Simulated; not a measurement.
# CuZn2: results and run times by method

CuZn2 has 3 atoms, and is taken here as neutral and with spin multiplicity 4, which need not be its ground state. A run at the CCSD(T)/def2-TZVP level (141 basis functions) finished in 29 s, on 4 threads of an Arm Neoverse V1, building on an earlier run. Every run below took under a minute.

Neighbour distances: Zn–Zn 2.45 Å, Cu–Zn 2.41 Å. Single points, run with an electronic-structure code. Settings: unrestricted; no search from other starts. Hardware for each run: 4 threads of an Arm Neoverse V1.

| Method | Basis | Energy (hartree) | Correlation energy (hartree) | Wall time | Notes |
| --- | --- | --- | --- | --- | --- |
| PBE-D4 | def2-TZVP (141 functions) | −5198.47410 | – | 3.3 s | started from an earlier run |
| r²SCAN-D4 | def2-TZVP (141 functions) | −5199.20151 | – | 8.0 s | started from an earlier run |
| HF | STO-3G (54 functions) | −5135.46539 | – | 8.0 s |  |
| B3LYP-D4 | def2-TZVP (141 functions) | −5199.39061 | – | 5.5 s | started from an earlier run |
| HSE06-D4 | def2-TZVP (141 functions) | −5198.49261 | – | 5.5 s | started from an earlier run |
| PBE0-D4 | def2-TZVP (141 functions) | −5198.49793 | – | 12 s | started from an earlier run |
| B2PLYP | def2-TZVP (141 functions) | −5198.31996 | – | 9.5 s | 27 frozen orbitals; started from an earlier run |
| RPA@PBE | def2-TZVP (141 functions) | −5195.90016 | −1.55529 | 6.0 s | 27 frozen orbitals; started from an earlier run |
| CCSD(T) | def2-TZVP (141 functions) | −5195.61886 | −1.14999 | 29 s | 27 frozen orbitals; started from an earlier run |

No ratio to PBE-D4/def2-TZVP is drawn for the higher levels, because of different settings or a start from an earlier run. ⟨S²⟩ of the unrestricted determinant reaches 7.75, against 3.75 for a pure spin state.

The CCSD(T)/def2-TZVP run was launched with `dft run in.yaml --threads 4 --pin off --events-out ev --progress --plain --max-ram 3916MiB`.

Times are wall-clock times, each measured once on a host shared with other jobs, which makes it rough. The program was a development build of December 2026, and later builds may differ in speed. The results hold for the settings shown, and need not be converged.
